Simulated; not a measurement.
The cost of calculations on CH2ClFOSi

CH2ClFOSi (SMILES F[Si]1(Cl)CO1) has 7 atoms, and is taken here as neutral and with spin multiplicity 3, which need not be its ground state. A run at the B3LYP5/aug-cc-pVTZ level (284 basis functions) took 2.0 min, on 2 threads of an Intel Xeon Platinum 8488C (Sapphire Rapids).

Neighbour distances include: Si–Cl 2.01 Å, Si–F 1.58 Å, Si–O 1.62 Å, Si–C 1.78 Å. Single points, run with an electronic-structure code. Settings: unrestricted. Hardware for each run: 2 threads of an Intel Xeon Platinum 8488C (Sapphire Rapids).

Method   Basis                        Energy (hartree)  Dipole (D)  Wall time  Notes
B3LYP5   aug-cc-pVTZ (284 functions)  −963.89812        3.09        2.0 min    also forces
revPBE0  cc-pVDZ (88 functions)       −963.70358        –           2.9 s

No cost ratio is given, since the runs differ in settings.

The B3LYP5/aug-cc-pVTZ run was launched with:
    dft run in.yaml --threads 2 --pin off --events-out ev --progress --plain --max-ram 4352MiB

Times are wall-clock times, each measured once on a host shared with other jobs, which makes it rough. The program was a development build of December 2026, and later builds may differ in speed. Unless noted, its times include a search for a lower state from other starts. Results belong to these settings; their convergence is not shown here.
